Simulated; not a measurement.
# Timings for LiSiH3S: PBE, CCSD(T) and more

LiSiH3S has 6 atoms, and is taken here as neutral and with spin multiplicity 1. A run at the CCSD(T)/def2-TZVPP level (145 basis functions) needed 12 s, on 2 threads of an Arm Neoverse V1. Every run below took under a minute.

Neighbour distances include: Si–S 2.33 Å, Li–S 2.28 Å, Li–Si 2.47 Å, S–H 1.34 Å. Single points, run with an electronic-structure code. Settings: def2-TZVPP (145 functions). Each run used 2 threads of an Arm Neoverse V1.
- PBE-D4: 1.6 s; energy −696.71329 hartree
- r²SCAN-D4: 3.5 s; energy −696.99601 hartree
- B3LYP-D4: 2.1 s; energy −697.11374 hartree
- PBE0-D4: 2.1 s; energy −696.77794 hartree, HOMO–LUMO gap 4.55 eV
- ωB97M-V: 8.5 s; energy −696.99859 hartree
- CCSD(T) (10 frozen orbitals): 12 s; energy −696.11557 hartree, correlation energy −0.41478 hartree

On like hardware and at like settings, r²SCAN-D4 took about 2.1 times as long as PBE-D4, ωB97M-V about 5.2 times and CCSD(T) about 7.0 times.

The CCSD(T) run was launched with `dft run in.yaml --threads 2 --pin off --events-out ev --progress --plain --max-ram 4352MiB`.

Each time is the wall time of a single run on a shared host, where other jobs can slow it. The program was a development build of December 2026, and later builds may differ in speed. Unless noted, its times include a search for a lower state from other starts. The results hold for the settings shown, and need not be converged.
